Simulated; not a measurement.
# Timings for C28H42O7: PBE and PBE0

C28H42O7 (SMILES CCC(C)(CC(C)(CC(C)(C)C(=O)OCc1ccccc1)C(=O)OC(C)(C)C)C(=O)OCC1CO1) has 77 atoms, and is taken here as neutral and with spin multiplicity 3, which need not be its ground state. A run at the PBE0-D4/def2-SVP level (700 basis functions) finished in 19 s, on one NVIDIA H100 GPU and 2 threads of an AMD EPYC 7R13 (Zen 3). Every run below took under a minute.

Neighbour distances: C–O 1.22 to 1.48 Å, C–C 1.40 to 1.57 Å, C–H 1.10 to 1.11 Å. Single points, computed with an electronic-structure code. Settings: def2-SVP (700 functions); unrestricted; no search from other starts; density fitting. Hardware for each run: one NVIDIA H100 GPU and 2 threads of an AMD EPYC 7R13 (Zen 3).

| Method | Energy (hartree) | Wall time | Notes |
| --- | --- | --- | --- |
| PBE-D4 | −1615.60982 | 11 s | started from an earlier run |
| PBE0-D4 | −1615.75132 | 19 s |  |

No ratio is drawn from the two times, since the runs differ in settings.

The PBE0-D4 run was launched with `dft run in.yaml --threads 2 --pin off --events-out ev --progress --plain --max-ram 22528MiB --backend cuda --devices 0, --max-vram 18GiB`.

Times are wall-clock times, each measured once on a host shared with other jobs, which makes it rough. Other jobs may have used the GPU too. The program was a development build of December 2026, and later builds may differ in speed. The results hold for the settings shown, and need not be converged.
